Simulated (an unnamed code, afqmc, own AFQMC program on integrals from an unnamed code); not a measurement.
# The cost of calculations on CBSi

CBSi has 3 atoms, and is taken here as neutral and with spin multiplicity 4, which need not be its ground state. A run at the CCSD(T)/def2-QZVPP level (184 basis functions) took 35 s in the unnamed code, on one NVIDIA H100 GPU and 2 threads of an AMD EPYC 7R13 (Zen 3).

Neighbour distances: Si–C 1.68 Å, B–C 1.37 Å. Single points, computed with the unnamed code. Settings: unrestricted.

| Method | Basis | Energy (hartree) | Correlation energy (hartree) | Wall time | Hardware | Notes |
| --- | --- | --- | --- | --- | --- | --- |
| PBE | cc-pVDZ (46 functions) | −351.93182 | – | 7.5 s | 1 thread, Arm Neoverse V1 |  |
| revPBE | cc-pVDZ (46 functions) | −352.10005 | – | 8.5 s | 1 thread, Arm Neoverse V1 |  |
| r²SCAN | cc-pVDZ (46 functions) | −352.11021 | – | 19 s | 1 thread, Arm Neoverse V1 |  |
| HF | cc-pVDZ (46 functions) | −351.26430 | – | 1.8 s | 1 thread, Arm Neoverse V1 |  |
| B3LYP | cc-pVDZ (46 functions) | −352.19063 | – | 4.6 s | 1 thread, Arm Neoverse V1 |  |
| PBE0 | cc-pVDZ (46 functions) | −351.96536 | – | 6.5 s | 1 thread, Arm Neoverse V1 |  |
| ωB97M-V | cc-pVDZ (46 functions) | −352.12461 | – | 17 s | 1 thread, Arm Neoverse V1 |  |
| B2PLYP | cc-pVDZ (46 functions) | −351.97390 | – | 9.0 s | 1 thread, Arm Neoverse V1 | 7 frozen orbitals |
| MP2 | cc-pVDZ (46 functions) | −351.46606 | −0.20176 | 6.0 s | 1 thread, Arm Neoverse V1 | 7 frozen orbitals; also forces |
| RPA@PBE | cc-pVDZ (46 functions) | −351.63284 | −0.39288 | 12 s | 1 thread, Arm Neoverse V1 | 7 frozen orbitals |
| CCSD(T) | cc-pVDZ (46 functions) | −351.51147 | −0.24717 | 14 s | 1 thread, Arm Neoverse V1 | 7 frozen orbitals; also forces |
| CCSD(T) | def2-QZVPP (184 functions) | −351.61207 | −0.31304 | 35 s | 1 × NVIDIA H100 + 2 threads, AMD EPYC 7R13 (Zen 3) | 7 frozen orbitals |
| CCSDT(Q) | cc-pVDZ (46 functions) | −351.51829 | −0.25399 | 50 s | 1 thread, Arm Neoverse V1 | 7 frozen orbitals |

No ratio to PBE/cc-pVDZ is drawn for the higher levels, because of different hardware or settings or searches for a lower state. CCSDT(Q)/cc-pVDZ lies 6.82 millihartree below CCSD(T)/cc-pVDZ.

The geometry is the same as above. Single point, run with afqmc (an in-house AFQMC program). Settings: cc-pVDZ (46 functions); unrestricted; 11 correlated electrons; integrals made beforehand. AFQMC/CISD (phaseless, with the CISD trial state; statistical error 0.55 millihartree) result: energy −351.51316 hartree.

The CCSD(T)/def2-QZVPP run was launched with `dft run in.yaml --threads 2 --pin off --events-out ev --progress --plain --max-ram 24576MiB --backend cuda --devices 0, --max-vram 18GiB`.

Each time is the wall time of a single run on a host shared with other jobs, which makes it rough. Other jobs may have used the GPU too. The times of the unnamed code are those of a development build of December 2026. Unless noted, its times include a search for a lower state from other starts. The results hold for the settings shown, and need not be converged.
